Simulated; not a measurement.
# What r²SCAN and PBE0 cost for GePH3F

GePH3F (SMILES [F][Ge][PH3+]) has 6 atoms, and is taken here with a charge of +1 and with spin multiplicity 3, which need not be its ground state. A run at the PBE0/def2-TZVPD level (164 basis functions) took 5.7 s, on 2 threads of an Arm Neoverse V2. Every run below took under ten seconds.

Neighbour distances: Ge–P 2.66 Å, Ge–F 1.74 Å, P–H 1.41 Å. Single point, computed with an electronic-structure code. Settings: def2-TZVPD (164 functions); unrestricted. PBE0 took 5.7 s on 2 threads of an Arm Neoverse V2. Result: energy −2519.21454 hartree.

Another geometry was used too. Neighbour distances: Ge–P 2.62 Å, Ge–F 1.75 Å, P–H 1.38 to 1.39 Å. Single point, run with an electronic-structure code. Settings: def2-SVP (79 functions); unrestricted; no search from other starts. r²SCAN-D4 took 2.4 s on 2 threads of an Arm Neoverse V2. Result: energy −2519.11879 hartree.

The PBE0/def2-TZVPD run was launched with `dft run input.yaml --threads 2 --pin off --max-ram 4350MiB --events-out events.jsonl --progress --plain --runs-dir runs`.

Times are wall-clock times, each measured once on a host shared with other jobs, which makes it rough. The program was a development build of December 2026, and later builds may differ in speed. Unless noted, its times include a search for a lower state from other starts. The results hold for the settings shown, and need not be converged.
